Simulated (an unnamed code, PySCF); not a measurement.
# What PBE and CCSD(T) cost for SnSiH3O4Cl3

SnSiH3O4Cl3 has 12 atoms, and is taken here as neutral and with spin multiplicity 1.

Neighbour distances include: Sn–Cl 2.32 Å, Sn–Si 3.09 Å, Sn–O 1.97 Å, Si–O 1.64 to 1.66 Å. Single points, computed with the unnamed code. Settings: def2-TZVPP; core potential.

| Method | Energy (hartree) | Dipole (D) | Wall time | Hardware | Notes |
| --- | --- | --- | --- | --- | --- |
| LDA | −2179.59923 | 2.79 | 2.0 s | 8 threads, Intel Xeon 6975P-C (Granite Rapids) | also forces |
| PBE-D4 | −2186.66024 | 2.80 | 2.3 s | 8 threads, Intel Xeon 6975P-C (Granite Rapids) | also forces |
| B97M-V | −2187.16224 | 2.85 | 7.4 s | 8 threads, Intel Xeon 6975P-C (Granite Rapids) | also forces |
| r²SCAN-D4 | −2187.51147 | 2.85 | 4.3 s | 8 threads, Intel Xeon 6975P-C (Granite Rapids) | also forces |
| B3LYP-D4 | −2187.83068 | 2.75 | 6.5 s | 8 threads, Intel Xeon 6975P-C (Granite Rapids) | also forces |
| PBE0-D4 | −2186.80190 | 2.77 | 6.2 s | 8 threads, Intel Xeon 6975P-C (Granite Rapids) | also forces |
| ωB97M-V | −2187.47745 | 2.74 | 11 s | 8 threads, Intel Xeon 6975P-C (Granite Rapids) | also forces |
| B2PLYP | −2186.77830 | – | 6.7 s | 8 threads, Intel Xeon 6975P-C (Granite Rapids) |  |
| MP2 | −2184.51281 | – | 5.7 s | 8 threads, Intel Xeon 6975P-C (Granite Rapids) |  |
| CCSD(T) | −2184.62922 | – | 22 s | 1 × NVIDIA H100 + 2 threads, AMD EPYC 7R13 (Zen 3) |  |

With matching settings and hardware, r²SCAN-D4 took about 1.8 times as long as PBE-D4, and ωB97M-V about 4.5 times. No ratio to PBE-D4 is drawn for B2PLYP, MP2 or CCSD(T), since the runs differ in hardware or settings.

Neighbour distances at the start include: Sn–Cl 2.34 to 2.35 Å, Sn–Si 3.08 Å, Sn–O 2.00 Å, Si–O 1.66 to 1.68 Å. Geometry optimisation, computed with the unnamed code. Settings: def2-TZVP (340 functions); core potential. PBE0-D4 took 53 s on one NVIDIA H100 GPU and 5 threads of an AMD EPYC 7R13 (Zen 3). Result: energy −2186.79983 hartree, dipole 2.14 D.

Neighbour distances include: Sn–Cl 2.32 Å, Sn–Si 3.09 Å, Sn–O 1.97 Å, Si–O 1.64 to 1.66 Å. Single points, computed with PySCF 2.14.0. Settings: density fitting; core potential. Each one ran with 4 threads of an Intel Xeon 6975P-C (Granite Rapids).

| Method | Basis | Energy (hartree) | Correlation energy (hartree) | HOMO–LUMO gap (eV) | Dipole (D) | Notes |
| --- | --- | --- | --- | --- | --- | --- |
| PBE-D4 | def2-TZVPP (384 functions) | −2186.66042 | – | 3.97 | 2.74 |  |
| r²SCAN-D4 | def2-TZVPP (384 functions) | −2187.51179 | – | 4.54 | 2.79 |  |
| ωB97M-V | def2-TZVPP (384 functions) | −2187.47760 | – | 10.73 | 2.68 |  |
| PBE-QIDH | def2-TZVPP (384 functions) | −2186.22850 | – | – | – | 28 frozen orbitals |
| MP2 | def2-TZVPP (384 functions) | −2184.51239 | −1.93696 | – | – | 28 frozen orbitals |
| CCSD(T) | def2-SVP (169 functions) | −2182.98794 | −1.40917 | – | – | 28 frozen orbitals |

The CCSD(T)/def2-SVP run was launched with `python input.py`.

Times are wall-clock times, each measured once on a shared host, where other jobs can slow it. Other jobs may have used the GPU too. The times of the unnamed code are those of a development build of December 2026. Unless noted, its times include a search for a lower state from other starts. The results hold for the settings shown, and need not be converged.
